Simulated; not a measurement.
# The cost of calculations on B2PH5F2

B2PH5F2 (SMILES B[P+]([BH3-])(F)F) has 10 atoms, and is taken here as neutral and with spin multiplicity 1. A run at the r²SCAN-D4/def2-SVP level (99 basis functions) finished in 3.3 s, on 2 threads of an AMD EPYC (Zen 3). Every run below took under ten seconds.

Neighbour distances: P–F 1.62 Å, B–P 1.86 to 1.90 Å, B–H 1.16 to 1.19 Å. Single points, run with an electronic-structure code. Hardware for each run: 2 threads of an AMD EPYC (Zen 3).
- r²SCAN-D4 (def2-SVP, 99 functions; no search from other starts): 3.3 s; energy −593.28642 hartree
- HF (STO-3G, 34 functions): 0.43 s; energy −584.59892 hartree

No cost ratio is given, since the runs differ in settings.

The r²SCAN-D4/def2-SVP run was launched with `dft run input.yaml --threads 2 --pin off --max-ram 4350MiB --events-out events.jsonl --progress --plain --runs-dir runs`.

Times are wall-clock times, each measured once on a host shared with other jobs, which makes it rough. The times of the program are those of a development build of December 2026. Unless noted, its times include a search for a lower state from other starts. The results hold for the settings shown, and need not be converged.
